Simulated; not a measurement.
# What LDA and CCSD(T) cost for C2H5NOS

C2H5NOS (SMILES CSC(=N)O) has 10 atoms, and is taken here as neutral and with spin multiplicity 1. A run at the CCSD(T)/def2-TZVPP level (236 basis functions) finished in 1.9 min, on 4 threads of an Arm Neoverse V2.

Neighbour distances include: C–S 1.76 to 1.80 Å, C–O 1.34 Å, C–N 1.26 Å, O–H 0.97 Å. Single points, run with an electronic-structure code. Each one ran with 4 threads of an Arm Neoverse V2.

| Method | Basis | Energy (hartree) | Correlation energy (hartree) | HOMO–LUMO gap (eV) | Dipole (D) | Wall time | Notes |
| --- | --- | --- | --- | --- | --- | --- | --- |
| LDA | def2-TZVPP (236 functions) | −604.41191 | – | 5.09 | – | 1.0 s |  |
| revPBE-D4 | def2-TZVPP (236 functions) | −607.38073 | – | 5.17 | – | 1.7 s |  |
| B97M-V | def2-TZVPP (236 functions) | −607.35565 | – | 5.70 | – | 7.0 s |  |
| r²SCAN-D4 | def2-TZVPP (236 functions) | −607.35033 | – | 5.70 | 1.91 | 3.8 s | also forces |
| HSE06-D4 | def2-TZVPP (236 functions) | −607.09968 | – | 6.54 | – | 2.4 s |  |
| PBE0-D4 | def2-TZVPP (236 functions) | −607.11798 | – | 7.32 | – | 2.3 s |  |
| ωB97X-V | def2-TZVPP (236 functions) | −607.35930 | – | 11.74 | – | 5.5 s |  |
| B2PLYP | def2-TZVPP (236 functions) | −607.19755 | – | – | – | 4.2 s | 9 frozen orbitals |
| MP2 | def2-QZVPP (448 functions) | −606.62287 | −1.02070 | – | – | 30 s | 9 frozen orbitals |
| RPA@PBE | def2-TZVPP (236 functions) | −607.03590 | −1.51529 | – | – | 4.3 s | 9 frozen orbitals |
| CCSD(T) | def2-TZVPP (236 functions) | −606.60698 | −1.02564 | – | – | 1.9 min | 9 frozen orbitals |

At the same numerical settings on the same kind of machine, B2PLYP/def2-TZVPP took about 4.1 times as long as LDA/def2-TZVPP, RPA@PBE/def2-TZVPP about 4.2 times and CCSD(T)/def2-TZVPP about 110 times. No ratio to LDA/def2-TZVPP is drawn for r²SCAN-D4/def2-TZVPP or MP2/def2-QZVPP, since the runs differ in settings.

The CCSD(T)/def2-TZVPP run was launched with `dft run in.yaml --threads 4 --pin off --events-out ev --progress --plain --max-ram 10444MiB`.

Each time is the wall time of a single run on a host shared with other jobs, which makes it rough. The times of the program are those of a development build of December 2026. Unless noted, its times include a search for a lower state from other starts. The results hold for the settings shown, and need not be converged.
